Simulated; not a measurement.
# Timings for BaAu2O2: PBE and r²SCAN

The system is a crystal of composition BaAu2O2. A run at the r²SCAN level (5 atoms, 8×8×6 k mesh) needed 11 s, on 1 thread of an AMD EPYC 9R45 (Zen 5). Every run below took under a minute.

Starting cell: 5 atoms, space group P4/mmm, edges of 4.001, 4.001 and 6.205 Å, angles of 90°, 19.87 Å³ per atom. Relaxation of cell and atoms, computed with an electronic-structure code. Settings: plane waves to 420 eV with PAW; a 3×3×2 k mesh; no spin polarisation. PBE took 11 s on 1 thread of an AMD EPYC 9R45 (Zen 5). Result: relaxed volume 25.81 Å³/atom, no gap.

Another cell: 5 atoms, space group P4/mmm, edges of 3.783, 3.783 and 7.232 Å, angles of 90°, 20.70 Å³ per atom. Single point with forces and stress, computed with an electronic-structure code. Settings: plane waves to 500 eV with PAW; an 8×8×6 k mesh; no spin polarisation. r²SCAN took 11 s on 1 thread of an AMD EPYC 9R45 (Zen 5). Result: no gap, pressure −2.4 GPa, largest force 0.099 eV/Å.

The r²SCAN run was launched with `dft run input.yaml --threads 1 --pin off --max-ram 2560MiB --backend cpu --events-out ev --progress --plain --runs-dir out`.

Each time is the wall time of a single run on a host shared with other jobs, which makes it rough. The times of the program are those of a development build of December 2026. The 3×3×2 mesh is coarse, and a denser one would cost more. Results belong to these settings; their convergence is not shown here.
